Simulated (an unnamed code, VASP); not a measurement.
How long does PBE0 take for ScGa2?

The system is a crystal of composition ScGa2. A run at the PBE0 level (6 atoms, 3×3×3 k mesh) finished in 71 min in VASP, with 1 MPI rank on an Intel Xeon Platinum 8559C (Emerald Rapids).

Starting cell: 6 atoms, space group Imma, edges of 5.557 Å, angles of 136.3°, 107° and 89.2°, 18.06 Å³ per atom. Relaxations of cell and atoms, run with the unnamed code. Settings: a 10×10×10 k mesh; no spin polarisation.

Method  Basis        Relaxed volume (Å³/atom)  Gap (eV)  Notes
PBE     PAW, 420 eV  18.15                     none
PBEsol  PAW, 420 eV  17.32                     none      also fields on a grid
r²SCAN  PAW, 500 eV  17.69                     none

No ratio to PBE is drawn for r²SCAN, since the runs differ in hardware and settings.

Another cell: 6 atoms, space group Imma, edges of 5.621, 4.188 and 5.621 Å, angles of 68.1°, 107° and 111.9°, 18.70 Å³ per atom. Single point with forces and stress, run with VASP 6.6.1. Settings: plane waves to 400 eV with PAW (Ga_d, Sc_sv); a 3×3×3 k mesh; no spin polarisation. PBE0 took 71 min with 1 MPI rank on an Intel Xeon Platinum 8559C (Emerald Rapids). Result: no gap, pressure −4.4 GPa, largest force 0.203 eV/Å.

The time of PBE0 includes a first step with PBE, which took 22 s.

Each step of the PBE0 run was launched with:
    mpirun -np 1 vasp_std > vasp.out

Each time is the wall time of a single run on a shared host, where other jobs can slow it. The unnamed code was a development build of December 2026. The 3×3×3 mesh is coarse, and a denser one would cost more. Results belong to these settings; their convergence is not shown here.
